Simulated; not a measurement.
The cost of calculations on Li3H3

Li3H3 has 6 atoms, and is taken here with a charge of +1 and with spin multiplicity 2. A run at the CCSD(T)/def2-TZVPP level (99 basis functions) needed 4.8 s, on 4 threads of an Arm Neoverse V1, building on an earlier run. Every run below took under ten seconds.

Neighbour distances: Li–H 1.61 to 1.67 Å, H–H 0.75 Å. No bond of normal length joins Li2H, Li and H2, which come within 2.08 Å. Single points, run with an electronic-structure code. Settings: unrestricted; no search from other starts; started from an earlier run. Each one ran with 4 threads of an Arm Neoverse V1.

Method      Basis                      Energy (hartree)  Correlation energy (hartree)  Wall time  Notes
BLYP-D4     def2-TZVP (60 functions)   −24.12563         –                             0.65 s
PBE-D4      def2-TZVP (60 functions)   −24.05296         –                             0.50 s
r²SCAN-D4   def2-TZVP (60 functions)   −24.11744         –                             1.5 s      also forces
HF          def2-TZVP (60 functions)   −23.90306         –                             0.15 s
BHLYP-D4    def2-TZVP (60 functions)   −24.13222         –                             0.55 s
r²SCANh-D4  def2-TZVP (60 functions)   −24.11670         –                             1.1 s
ωB97X-V     def2-TZVP (60 functions)   −24.11896         –                             2.0 s
PBE-QIDH    def2-TZVP (60 functions)   −24.08096         –                             0.85 s     no frozen orbitals
MP2         def2-TZVP (60 functions)   −24.04541         −0.14234                      0.15 s     no frozen orbitals
RPA@PBE     def2-TZVP (60 functions)   −24.22458         −0.33003                      1.1 s      no frozen orbitals
CCSD(T)     def2-TZVPP (99 functions)  −24.08861         −0.18290                      4.8 s      no frozen orbitals

No ratio to PBE-D4/def2-TZVP is drawn for the higher levels, because of different settings or a start from an earlier run.

The CCSD(T)/def2-TZVPP run was launched with:
    dft run in.yaml --threads 4 --pin off --events-out ev --progress --plain --max-ram 3916MiB

Times are wall-clock times, each measured once on a shared host, where other jobs can slow it. The program was a development build of December 2026, and later builds may differ in speed. The results hold for the settings shown, and need not be converged.
